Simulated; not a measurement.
How long does r²SCAN take for C5H8GeS?

C5H8GeS (SMILES CC#CC1[CH2][GeH2][S]1) has 15 atoms, and is taken here as neutral and with spin multiplicity 1. A run at the r²SCAN-D4/def2-SVP level (160 basis functions) needed 2.5 s, on 4 threads of an Arm Neoverse V1. Every run below took under ten seconds.

Neighbour distances include: Ge–S 2.21 Å, Ge–C 1.98 Å, C–S 1.88 Å, C–C 1.20 to 1.54 Å. Single points, computed with an electronic-structure code. Each one ran with 4 threads of an Arm Neoverse V1.

Method     Basis                     Energy (hartree)  Wall time  Notes
r²SCAN-D4  def2-SVP (160 functions)  −2669.79862       2.5 s      no search from other starts
HF         STO-3G (60 functions)     −2636.57890       0.30 s

No cost ratio is given, since the runs differ in settings.

The r²SCAN-D4/def2-SVP run was launched with:
    dft run input.yaml --threads 4 --pin off --max-ram 7830MiB --events-out events.jsonl --progress --plain --runs-dir runs

Times are wall-clock times, each measured once on a shared host, where other jobs can slow it. The times of the program are those of a development build of December 2026. Unless noted, its times include a search for a lower state from other starts. Results belong to these settings; their convergence is not shown here.
